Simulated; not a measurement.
The cost of calculations on NaCd47S48

The system is a supercell of composition NaCd47S48 with a charge of −1 per cell. A run at the HSE06 level (96 atoms, 1×1×1 shifted k mesh) finished in 98 s, on one NVIDIA GB200 GPU and 8 threads of an Arm Neoverse V2. Every run below took under five minutes.

Cell: 96 atoms, edges of 12.371, 14.284 and 13.421 Å, angles of 90°, 24.70 Å³ per atom. Single point with forces, populations and analysis of states, computed with an electronic-structure code. Settings: plane waves to 420 eV with PAW; a 1×1×1 shifted k mesh; no spin polarisation; symmetry off. HSE06 took 98 s on one NVIDIA GB200 GPU and 8 threads of an Arm Neoverse V2. Result: gap 3.06 eV, largest force 0.083 eV/Å.

Starting cell: 96 atoms, edges of 12.371, 14.284 and 13.421 Å, angles of 90°, 24.70 Å³ per atom. Its atoms' positions may differ from those above. Relaxation of the atoms, run with an electronic-structure code. Further output: populations. Settings: plane waves to 420 eV with PAW; a 1×1×1 shifted k mesh; no spin polarisation; symmetry off. PBEsol took 6.3 s on one NVIDIA GB200 GPU and 8 threads of an Arm Neoverse V2. Result: gap 1.96 eV.

The HSE06 run was launched with:
    dft run in.yaml --threads 8 --pin off --max-ram 118750MiB --runs-dir r --events-out ev --progress --plain --backend cuda --devices 0, --max-vram 170GiB

Times are wall-clock times, each measured once on a host shared with other jobs, which makes it rough. Other jobs may have used the GPU too. The times of the program are those of a development build of December 2026. Gaps lie between the cell's highest filled and lowest empty level on the k mesh. Results belong to these settings; their convergence is not shown here.
